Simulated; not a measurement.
# What PBE0 and CCSD(T) cost for CH3ClO2W

CH3ClO2W (SMILES [CH3][W](=[O])(=[O])[Cl]) has 8 atoms, and is taken here as neutral and with spin multiplicity 3, which need not be its ground state. A run at the CCSD(T)/def2-SVP level (107 basis functions) took 76 s, on 2 threads of an Intel Xeon 6975P-C (Granite Rapids). Every run below took under five minutes.

Neighbour distances: W–Cl 2.30 Å, W–O 1.69 to 1.93 Å, W–C 2.10 Å, C–H 1.10 to 1.11 Å. Single points, run with an electronic-structure code. Settings: unrestricted; core potential. Hardware for each run: 2 threads of an Intel Xeon 6975P-C (Granite Rapids).

| Method | Basis | Energy (hartree) | Correlation energy (hartree) | Wall time | Notes |
| --- | --- | --- | --- | --- | --- |
| MP2 | def2-TZVPP (233 functions) | −716.65151 | −1.26032 | 46 s | 8 frozen orbitals |
| CCSD(T) | def2-SVP (107 functions) | −715.95528 | −0.98997 | 76 s | 8 frozen orbitals |

No cost ratio is given, since the runs differ in settings.

Another geometry was used too. Neighbour distances: W–Cl 2.29 Å, W–O 1.70 Å, W–C 2.09 Å, C–H 1.10 Å. Single point, computed with an electronic-structure code. Settings: def2-TZVPD (233 functions); unrestricted; core potential. PBE0 took 19 s on 2 threads of an Intel Xeon 6975P-C (Granite Rapids). Result: energy −717.40496 hartree.

The CCSD(T)/def2-SVP run was launched with `dft run input.yaml --threads 2 --pin off --max-ram 5220MiB --events-out events.jsonl --progress --plain --runs-dir runs`.

Times are wall-clock times, each measured once on a shared host, where other jobs can slow it. The program was a development build of December 2026, and later builds may differ in speed. Unless noted, its times include a search for a lower state from other starts. Results belong to these settings; their convergence is not shown here.
